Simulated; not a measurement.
# What PBE and HSE06 cost for Al32SiN31

The system is a supercell of composition Al32SiN31 with a charge of −1 per cell. A run at the HSE06 level (64 atoms, 1×1×1 shifted k mesh) finished in 7.9 s, on one NVIDIA GB200 GPU and 8 threads of an Arm Neoverse V2.

Cell: 64 atoms, edges of 8.755 Å, angles of 90°, 10.49 Å³ per atom. Single points with forces, populations and analysis of states, computed with an electronic-structure code. Settings: a 1×1×1 shifted k mesh; no spin polarisation; symmetry off.
- LDA (plane waves to 420 eV with PAW): 2.9 s on one NVIDIA H100 GPU and 2 threads of an AMD EPYC 7R13 (Zen 3); gap 1.74 eV, largest force 0.069 eV/Å
- PBE (plane waves to 420 eV with PAW): 2.6 s on one NVIDIA H100 GPU and 2 threads of an AMD EPYC 7R13 (Zen 3); gap 1.84 eV, largest force 0.087 eV/Å
- r²SCAN (plane waves to 500 eV with PAW): 4.7 s on one NVIDIA H100 GPU and 2 threads of an AMD EPYC 7R13 (Zen 3); gap 2.27 eV, largest force 0.201 eV/Å
- HSE06 (plane waves to 420 eV with PAW): 7.9 s on one NVIDIA GB200 GPU and 8 threads of an Arm Neoverse V2; gap 2.76 eV, largest force 0.120 eV/Å
- PBE0 (plane waves to 420 eV with PAW): 20 s on one NVIDIA H100 GPU and 2 threads of an AMD EPYC 7R13 (Zen 3); gap 3.50 eV, largest force 0.128 eV/Å

No ratio to PBE is drawn for r²SCAN, HSE06 or PBE0, because of different hardware or settings or a GPU on a shared host. The gap is 0.92 eV wider with HSE06 than with PBE.

The HSE06 run was launched with `dft run in.yaml --threads 8 --pin off --max-ram 118750MiB --runs-dir r --events-out ev --progress --plain --backend cuda --devices 0, --max-vram 170GiB`.

Times are wall-clock times, each measured once on a shared host, where other jobs can slow it. Other jobs may have used the GPU too. The times of the program are those of a development build of December 2026. Gaps lie between the cell's highest filled and lowest empty level on the k mesh. The 1×1×1 mesh is coarse, and a denser one would cost more. The results hold for the settings shown, and need not be converged.
